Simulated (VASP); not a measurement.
# What LDA and PBE0 cost for ZrCu

The system is a crystal of composition ZrCu. A run at the PBE0 level (2 atoms, 4×4×4 k mesh) needed 28 min in VASP, with 1 MPI rank on an Intel Xeon 6975P-C (Granite Rapids).

Starting cell: 2 atoms, space group Pm-3m, edges of 3.253 Å, angles of 90°, 17.21 Å³ per atom. Relaxations of cell and atoms, computed with VASP 6.6.1. Settings: no spin polarisation.
- LDA (plane waves to 600 eV with PAW (Cu, Zr_sv); 14×14×14 mesh): 91 s with 1 MPI rank on an Intel Xeon 6975P-C (Granite Rapids); relaxed volume 16.33 Å³/atom, no gap
- PBEsol (plane waves to 600 eV with PAW (Cu, Zr_sv); 14×14×14 mesh): 1.9 min with 1 MPI rank on an Intel Xeon 6975P-C (Granite Rapids); relaxed volume 16.82 Å³/atom, no gap
- r²SCAN (plane waves to 600 eV with PAW (Cu, Zr_sv); 14×14×14 mesh): 8.4 min with 1 MPI rank on an AMD EPYC 9R45 (Zen 5); relaxed volume 17.23 Å³/atom, no gap
- r²SCAN (plane waves to 660 eV with PAW (Cu, Zr_sv); 18×18×18 mesh): 17 min with 1 MPI rank on an Intel Xeon; relaxed volume 17.25 Å³/atom, no gap

No ratio to LDA is drawn for r²SCAN (14×14×14 mesh) or r²SCAN (18×18×18 mesh), since the runs differ in hardware or settings. The cell relaxes to 17.23 Å³ per atom with r²SCAN (14×14×14 mesh), against 16.33 with LDA. The time of r²SCAN (14×14×14 mesh) includes a first step with PBE, which took 39 s. The time of r²SCAN (18×18×18 mesh) includes a first relaxation with PBE, which took 5.8 min.

Another cell: 2 atoms, space group Pm-3m, edges of 3.286 Å, angles of 90°, 17.75 Å³ per atom. Single point, run with VASP 6.6.1. Settings: plane waves to 520 eV with PAW (Cu, Zr_sv); a 4×4×4 k mesh; no spin polarisation. PBE0 took 28 min with 1 MPI rank on an Intel Xeon 6975P-C (Granite Rapids). Result: no gap, pressure −3.9 GPa.

The time of PBE0 includes a first step with PBE, which took 3.2 s.

Each step of the PBE0 run was launched with `mpirun -np 1 vasp_std > vasp.out`.

Times are wall-clock times, each measured once on a host shared with other jobs, which makes it rough. The 4×4×4 mesh is coarse, and a denser one would cost more. Results belong to these settings; their convergence is not shown here.
